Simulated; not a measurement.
# C2H8OSSn: results and run times by method

C2H8OSSn (SMILES C[O][SnH]([CH3])[SH]) has 13 atoms, and is taken here as neutral and with spin multiplicity 1. A run at the CCSD(T)/def2-TZVPP level (297 basis functions) needed 4.5 s, on one NVIDIA H100 GPU and 2 threads of an AMD EPYC 7R13 (Zen 3). Every run below took under ten seconds.

Neighbour distances include: Sn–S 2.41 Å, Sn–O 1.97 Å, Sn–C 2.13 Å, C–O 1.40 Å. Single points, computed with an electronic-structure code. Settings: core potential. Hardware for each run: one NVIDIA H100 GPU and 2 threads of an AMD EPYC 7R13 (Zen 3).

| Method | Basis | Energy (hartree) | Correlation energy (hartree) | HOMO–LUMO gap (eV) | Dipole (D) | Wall time | Notes |
| --- | --- | --- | --- | --- | --- | --- | --- |
| PBE-D4 | def2-TZVPP (297 functions) | −768.48502 | – | 4.69 | 1.45 | 2.1 s | also forces |
| r²SCAN-D4 | def2-TZVPP (297 functions) | −768.81682 | – | 5.29 | 1.50 | 2.6 s | also forces |
| PBE0-D4 | def2-TZVPP (297 functions) | −768.54167 | – | 7.08 | – | 1.8 s |  |
| ωB97M-V | def2-TZVPP (297 functions) | −768.69990 | – | 11.15 | 1.52 | 3.5 s | also forces |
| ωB97X-V | def2-TZVPP (297 functions) | −768.72332 | – | 11.54 | – | 3.3 s |  |
| B2PLYP | def2-TZVPP (297 functions) | −768.38338 | – | – | – | 2.6 s | 12 frozen orbitals |
| MP2 | def2-QZVPP (563 functions) | −767.63896 | −1.37521 | – | – | 3.7 s | 12 frozen orbitals |
| CCSD(T) | def2-TZVPP (297 functions) | −767.43112 | −1.18867 | – | – | 4.5 s | 12 frozen orbitals |

No ratio to PBE-D4/def2-TZVPP is drawn for the higher levels, because of different settings or a GPU on a shared host.

The CCSD(T)/def2-TZVPP run was launched with `dft run in.yaml --threads 2 --pin off --events-out ev --progress --plain --max-ram 22528MiB --backend cuda --devices 0, --max-vram 18GiB`.

Each time is the wall time of a single run on a host shared with other jobs, which makes it rough. Other jobs may have used the GPU too. The times of the program are those of a development build of December 2026. Unless noted, its times include a search for a lower state from other starts. The results hold for the settings shown, and need not be converged.
